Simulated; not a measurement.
# C2HGeLi at 2 levels of theory: results, times and hardware

C2HGeLi has 5 atoms, and is taken here as neutral and with spin multiplicity 1. A run at the r²SCAN-D4/def2-SVP level (74 basis functions) took 2.3 s, on 1 thread of an Arm Neoverse V1. Every run below took under ten seconds.

Neighbour distances include: Ge–C 1.92 Å, Li–Ge 2.47 Å, C–C 1.22 Å, Li–C 2.24 Å. Single points, run with an electronic-structure code. Hardware for each run: 1 thread of an Arm Neoverse V1.

| Method | Basis | Energy (hartree) | Wall time | Notes |
| --- | --- | --- | --- | --- |
| r²SCAN-D4 | def2-SVP (74 functions) | −2160.84931 | 2.3 s | no search from other starts |
| HF | STO-3G (34 functions) | −2134.35784 | 0.26 s |  |

No ratio is drawn from the two times, since the runs differ in settings.

The r²SCAN-D4/def2-SVP run was launched with `dft run input.yaml --threads 1 --pin off --max-ram 2610MiB --events-out events.jsonl --progress --plain --runs-dir runs`.

Times are wall-clock times, each measured once on a shared host, where other jobs can slow it. The program was a development build of December 2026, and later builds may differ in speed. Unless noted, its times include a search for a lower state from other starts. The results hold for the settings shown, and need not be converged.
